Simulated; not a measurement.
# CH2BNa: results and run times by method

CH2BNa has 5 atoms, and is taken here as neutral and with spin multiplicity 1. A geometry optimisation at the PBE0-D4/def2-TZVP level (106 basis functions) finished in 44 s, on 2 threads of an Arm Neoverse V1. Every run below took under a minute.

Neighbour distances at the start: Na–B 2.53 Å, B–C 1.39 Å, Na–H 2.04 Å, C–H 1.10 Å. Geometry optimisation, run with an electronic-structure code. Settings: def2-TZVP (106 functions). PBE0-D4 took 44 s on 2 threads of an Arm Neoverse V1. Result: energy −226.21979 hartree, dipole 7.57 D.

Neighbour distances at the start: Na–B 2.42 Å, B–C 1.40 Å, Na–H 1.97 Å, C–H 1.09 Å. Geometry optimisation, run with an electronic-structure code. Settings: def2-SVP (53 functions). PBE-D4 took 13 s on 2 threads of an Arm Neoverse V1. Result: energy −225.86523 hartree, dipole 0.96 D.

The PBE0-D4/def2-TZVP run was launched with `dft run in.yaml --threads 2 --pin off --events-out ev --progress --plain --max-ram 4352MiB`.

Times are wall-clock times, each measured once on a shared host, where other jobs can slow it. The program was a development build of December 2026, and later builds may differ in speed. Unless noted, its times include a search for a lower state from other starts. Results belong to these settings; their convergence is not shown here.
